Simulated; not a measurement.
# MoSeBr4: results and run times by method

MoSeBr4 has 6 atoms, and is taken here with a charge of +1 and with spin multiplicity 2. A run at the PBE0-D4/def2-SVP level (191 basis functions) needed 15 s, on 4 threads of an Intel Xeon at 2.6 GHz, building on an earlier run.

Neighbour distances: Mo–Br 2.36 to 2.57 Å, Mo–Se 2.20 Å, Br–Br 2.83 Å. Single points, computed with an electronic-structure code. Settings: def2-SVP (191 functions); unrestricted; no search from other starts; core potential; started from an earlier run. Each one ran with 4 threads of an Intel Xeon at 2.6 GHz.
- PBE-D4: 4.8 s; energy −12762.89075 hartree
- PBE0-D4: 15 s; energy −12763.23159 hartree

No cost ratio is given, because of a start from an earlier run.

The PBE0-D4 run was launched with `dft run in.yaml --threads 4 --pin off --events-out ev --progress --plain --max-ram 4787MiB`.

Each time is the wall time of a single run on a shared host, where other jobs can slow it. The program was a development build of December 2026, and later builds may differ in speed. Results belong to these settings; their convergence is not shown here.
